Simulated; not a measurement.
C4H9BrOSi: results and run times by method

C4H9BrOSi (SMILES CC=C(Br)[SiH2]OC) has 16 atoms, and is taken here as neutral and with spin multiplicity 1. A run at the r²SCAN-D4/def2-SVP level (165 basis functions) needed 2.6 s, on 4 threads of an Arm Neoverse V1. Every run below took under ten seconds.

Neighbour distances include: C–Br 1.93 Å, Si–O 1.62 Å, Si–C 1.88 Å, C–O 1.39 Å. Single points, run with an electronic-structure code. Hardware for each run: 4 threads of an Arm Neoverse V1.

Method     Basis                     Energy (hartree)  Wall time  Notes
r²SCAN-D4  def2-SVP (165 functions)  −3095.97491       2.6 s      no search from other starts
HF         STO-3G (61 functions)     −3058.97115       0.28 s

No ratio is drawn from the two times, since the runs differ in settings.

The r²SCAN-D4/def2-SVP run was launched with:
    dft run input.yaml --threads 4 --pin off --max-ram 7830MiB --events-out events.jsonl --progress --plain --runs-dir runs

Times are wall-clock times, each measured once on a host shared with other jobs, which makes it rough. The program was a development build of December 2026, and later builds may differ in speed. Unless noted, its times include a search for a lower state from other starts. Results belong to these settings; their convergence is not shown here.
